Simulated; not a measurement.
# What PBE and HSE06 cost for Hf7AsO16

The system is a supercell of composition Hf7AsO16 with a charge of +1 per cell. A run at the HSE06 level (24 atoms, 1×1×1 shifted k mesh) finished in 10 s, on one NVIDIA H100 GPU and 2 threads of an AMD EPYC 7R13 (Zen 3), building on an earlier run.

Cell: 24 atoms, edges of 7.192, 7.352 and 7.330 Å, angles of 58.7°, 60.8° and 60.5°, 11.41 Å³ per atom. Single points with forces, run with an electronic-structure code. Settings: a 1×1×1 shifted k mesh; no spin polarisation. Each one ran with one NVIDIA H100 GPU and 2 threads of an AMD EPYC 7R13 (Zen 3).
- PBE (plane waves to 550 eV with PAW (an earlier set)): 4.2 s; gap 3.30 eV, largest force 0.011 eV/Å
- r²SCAN (plane waves to 500 eV with PAW (an earlier set)): 4.7 s; gap 3.82 eV, largest force 0.414 eV/Å
- HSE06 (plane waves to 420 eV with PAW (an earlier set); started from an earlier run; also populations and analysis of states): 10 s; gap 5.02 eV, largest force 0.650 eV/Å

No ratio to PBE is drawn for r²SCAN or HSE06, since the runs differ in settings. At one k point in this cell, the results of HSE06 may be off.

Times are wall-clock times, each measured once on a shared host, where other jobs can slow it. Other jobs may have used the GPU too. The program was a development build of December 2026, and later builds may differ in speed. Gaps lie between the cell's highest filled and lowest empty level on the k mesh. The 1×1×1 mesh is coarse, and a denser one would cost more. The results hold for the settings shown, and need not be converged.
